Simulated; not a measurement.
# CH3Cl2GaS at 11 levels of theory: results, times and hardware

CH3Cl2GaS (SMILES C[S][Ga]([Cl])[Cl]) has 8 atoms, and is taken here as neutral and with spin multiplicity 1. A run at the CCSD(T)/def2-TZVPP level (247 basis functions) took 3.8 min, on 4 threads of an Arm Neoverse V1. Every run below took under five minutes.

Neighbour distances: Ga–Cl 2.12 to 2.13 Å, Ga–S 2.17 Å, C–S 1.82 Å, C–H 1.09 Å. Single points, run with an electronic-structure code. Each run used 4 threads of an Arm Neoverse V1.

| Method | Basis | Energy (hartree) | Correlation energy (hartree) | HOMO–LUMO gap (eV) | Dipole (D) | Wall time | Notes |
| --- | --- | --- | --- | --- | --- | --- | --- |
| BLYP-D4 | def2-TZVPP (247 functions) | −3283.62044 | – | 4.09 | – | 2.9 s |  |
| revPBE-D4 | def2-TZVPP (247 functions) | −3283.19202 | – | 4.27 | – | 2.9 s |  |
| B97M-V | def2-TZVPP (247 functions) | −3282.86042 | – | 4.78 | – | 13 s |  |
| r²SCAN-D4 | def2-TZVPP (247 functions) | −3283.44970 | – | 4.74 | 2.52 | 7.0 s | also forces |
| HSE06-D4 | def2-TZVPP (247 functions) | −3282.80797 | – | 5.55 | – | 5.5 s |  |
| PBE0-D4 | def2-TZVPP (247 functions) | −3282.83373 | – | 6.31 | – | 5.5 s |  |
| r²SCAN0-D4 | def2-TZVPP (247 functions) | −3283.41067 | – | 6.65 | – | 8.0 s |  |
| PBE-QIDH | def2-TZVPP (247 functions) | −3282.23434 | – | – | – | 7.5 s | 25 frozen orbitals |
| MP2 | def2-QZVPP (446 functions) | −3280.94166 | −1.25404 | – | – | 33 s | 25 frozen orbitals |
| RPA@PBE | def2-TZVPP (247 functions) | −3281.05733 | −1.52564 | – | – | 6.5 s | 25 frozen orbitals |
| CCSD(T) | def2-TZVPP (247 functions) | −3280.64405 | −1.03433 | – | – | 3.8 min | 25 frozen orbitals |

At the same numerical settings on the same kind of machine, PBE-QIDH/def2-TZVPP took about 2.6 times as long as BLYP-D4/def2-TZVPP, RPA@PBE/def2-TZVPP about 2.2 times and CCSD(T)/def2-TZVPP about 78 times. No ratio to BLYP-D4/def2-TZVPP is drawn for r²SCAN-D4/def2-TZVPP or MP2/def2-QZVPP, since the runs differ in settings.

The CCSD(T)/def2-TZVPP run was launched with `dft run in.yaml --threads 4 --pin off --events-out ev --progress --plain --max-ram 10444MiB`.

Times are wall-clock times, each measured once on a host shared with other jobs, which makes it rough. The times of the program are those of a development build of December 2026. Unless noted, its times include a search for a lower state from other starts. The results hold for the settings shown, and need not be converged.
